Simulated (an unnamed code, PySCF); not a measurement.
# How long does CCSD(T) take for CH3ClOSi?

CH3ClOSi (SMILES O=C[SiH2]Cl) has 7 atoms, and is taken here as neutral and with spin multiplicity 1. A run at the CCSD(T)/def2-TZVPP level (188 basis functions) needed 47 s in the unnamed code, on 2 threads of an Arm Neoverse V2.

Neighbour distances include: Si–Cl 2.05 Å, Si–C 1.92 Å, C–O 1.20 Å, Si–H 1.48 Å. Single points, computed with the unnamed code. Hardware for each run: 2 threads of an Arm Neoverse V2.

| Method | Basis | Energy (hartree) | Correlation energy (hartree) | HOMO–LUMO gap (eV) | Dipole (D) | Wall time | Notes |
| --- | --- | --- | --- | --- | --- | --- | --- |
| LDA | def2-TZVPP (188 functions) | −861.35991 | – | 2.66 | – | 1.1 s |  |
| revPBE-D4 | def2-TZVPP (188 functions) | −864.75566 | – | 2.84 | – | 1.8 s |  |
| B97M-V | def2-TZVPP (188 functions) | −864.70083 | – | 3.46 | – | 8.0 s |  |
| r²SCAN-D4 | def2-TZVPP (188 functions) | −864.80091 | – | 3.25 | 0.90 | 4.4 s | also forces |
| CAM-B3LYP-D4 | def2-TZVPP (188 functions) | −864.89673 | – | 8.04 | – | 2.9 s |  |
| HSE06-D4 | def2-TZVPP (188 functions) | −864.49910 | – | 4.60 | – | 2.9 s |  |
| PBE0-D4 | def2-TZVPP (188 functions) | −864.51916 | – | 5.39 | – | 2.4 s |  |
| B2PLYP | def2-TZVPP (188 functions) | −864.58611 | – | – | – | 4.3 s | 12 frozen orbitals |
| MP2 | def2-QZVPP (344 functions) | −863.78538 | −0.75000 | – | – | 13 s | 12 frozen orbitals |
| RPA@PBE | def2-TZVPP (188 functions) | −864.09675 | −1.14216 | – | – | 3.8 s | 12 frozen orbitals |
| CCSD(T) | def2-TZVPP (188 functions) | −863.76899 | −0.76076 | – | – | 47 s | 12 frozen orbitals |

On like hardware and at like settings, B2PLYP/def2-TZVPP took about 3.9 times as long as LDA/def2-TZVPP, RPA@PBE/def2-TZVPP about 3.5 times and CCSD(T)/def2-TZVPP about 42 times. No ratio to LDA/def2-TZVPP is drawn for r²SCAN-D4/def2-TZVPP or MP2/def2-QZVPP, since the runs differ in settings.

Another geometry was used too. Neighbour distances include: Si–Cl 2.01 Å, Si–C 1.93 Å, C–O 1.20 Å, Si–H 1.46 Å. NMR calculations with field gradients, run with PySCF 2.14.0 (with in-house routines). Settings: density fitting. Each one ran with 1 thread of an Arm Neoverse V2.

| Method | Basis | Mean C shielding (ppm) | Mean H shielding (ppm) | HOMO–LUMO gap (eV) | Notes |
| --- | --- | --- | --- | --- | --- |
| PBE | pcSseg-0 (50 functions) | −59.5 | 25.27 | 2.87 | also a triplet excitation |
| PBE0 | pcSseg-1 (97 functions) | −59.0 | 24.52 | 5.47 |  |

The CCSD(T)/def2-TZVPP run was launched with `dft run in.yaml --threads 2 --pin off --events-out ev --progress --plain --max-ram 4352MiB`.

Each time is the wall time of a single run on a host shared with other jobs, which makes it rough. The unnamed code was a development build of December 2026, and later builds may differ in speed. Unless noted, its times include a search for a lower state from other starts. The results hold for the settings shown, and need not be converged.
